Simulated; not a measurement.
# What r²SCAN and CCSD(T) cost for C2H6BClMg

C2H6BClMg has 11 atoms, and is taken here as neutral and with spin multiplicity 1. A run at the CCSD(T)/def2-SVP level (108 basis functions) took 13 s, on 2 threads of an Arm Neoverse V1. Every run below took under a minute.

Neighbour distances include: Mg–Cl 2.20 Å, Mg–C 2.29 Å, Mg–B 2.14 Å, C–C 1.52 Å. Single points, run with an electronic-structure code. Each one ran with 2 threads of an Arm Neoverse V1.

| Method | Basis | Energy (hartree) | Correlation energy (hartree) | Wall time | Notes |
| --- | --- | --- | --- | --- | --- |
| MP2 | def2-TZVPP (251 functions) | −763.99894 | −0.86017 | 6.3 s | 9 frozen orbitals |
| CCSD(T) | def2-SVP (108 functions) | −763.42918 | −0.63047 | 13 s | 9 frozen orbitals |

No ratio is drawn from the two times, since the runs differ in settings.

Another geometry was used too. Neighbour distances include: Mg–Cl 2.14 Å, Mg–C 2.30 Å, Mg–B 2.15 Å, C–C 1.47 Å. Single point, computed with an electronic-structure code. Settings: def2-SVP (108 functions); no search from other starts. r²SCAN-D4 took 2.5 s on 2 threads of an Arm Neoverse V1. Result: energy −764.60308 hartree.

The CCSD(T)/def2-SVP run was launched with `dft run input.yaml --threads 2 --pin off --max-ram 4350MiB --events-out events.jsonl --progress --plain --runs-dir runs`.

Each time is the wall time of a single run on a host shared with other jobs, which makes it rough. The program was a development build of December 2026, and later builds may differ in speed. Unless noted, its times include a search for a lower state from other starts. The results hold for the settings shown, and need not be converged.
